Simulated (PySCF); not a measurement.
# C6H7OP at 2 levels of theory: results, times and hardware

C6H7OP (SMILES C=Cc1occ(C)p1) has 15 atoms, and is taken here as neutral and with spin multiplicity 1. An NMR calculation at the PBE0/pcSseg-1 level (178 basis functions) needed 31 s in PySCF, on 1 thread of an Arm Neoverse V1. Every run below took under a minute.

Neighbour distances: C–P 1.73 to 1.78 Å, C–O 1.33 to 1.35 Å, C–C 1.33 to 1.49 Å, C–H 1.07 to 1.09 Å. NMR calculations with field gradients and a triplet excitation, computed with PySCF 2.14.0 (with in-house routines). Settings: density fitting. Hardware for each run: 1 thread of an Arm Neoverse V1.

| Method | Basis | Mean C shielding (ppm) | Mean H shielding (ppm) | HOMO–LUMO gap (eV) | Wall time | Notes |
| --- | --- | --- | --- | --- | --- | --- |
| HCTH407 | 3-21G (90 functions) | 97.8 | 28.29 | 3.09 | 14 s |  |
| PBE0 | pcSseg-1 (178 functions) | 57.3 | 26.80 | 4.54 | 31 s | also fields on a grid |

No ratio is drawn from the two times, since the runs differ in settings.

Each time is the wall time of a single run on a host shared with other jobs, which makes it rough. Results belong to these settings; their convergence is not shown here.
